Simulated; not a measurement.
# C2H3BSn at 2 levels of theory: results, times and hardware

C2H3BSn (SMILES C[C]1=[Sn]=[B]1) has 7 atoms, and is taken here as neutral and with spin multiplicity 1. A run at the r²SCAN-D4/def2-SVP level (83 basis functions) needed 1.4 s, on 2 threads of an Arm Neoverse V2. Every run below took under ten seconds.

Neighbour distances include: Sn–C 2.43 Å, B–Sn 2.08 Å, C–C 1.47 Å, B–C 1.38 Å. Single points, computed with an electronic-structure code. Hardware for each run: 2 threads of an Arm Neoverse V2.

| Method | Basis | Energy (hartree) | Wall time | Notes |
| --- | --- | --- | --- | --- |
| r²SCAN-D4 | def2-SVP (83 functions) | −317.00819 | 1.4 s | no search from other starts; core potential |
| HF | STO-3G (45 functions) | −6064.05719 | 0.32 s |  |

No ratio is drawn from the two times, since the runs differ in settings.

The r²SCAN-D4/def2-SVP run was launched with `dft run input.yaml --threads 2 --pin off --max-ram 4350MiB --events-out events.jsonl --progress --plain --runs-dir runs`.

Times are wall-clock times, each measured once on a host shared with other jobs, which makes it rough. The program was a development build of December 2026, and later builds may differ in speed. Unless noted, its times include a search for a lower state from other starts. Results belong to these settings; their convergence is not shown here.
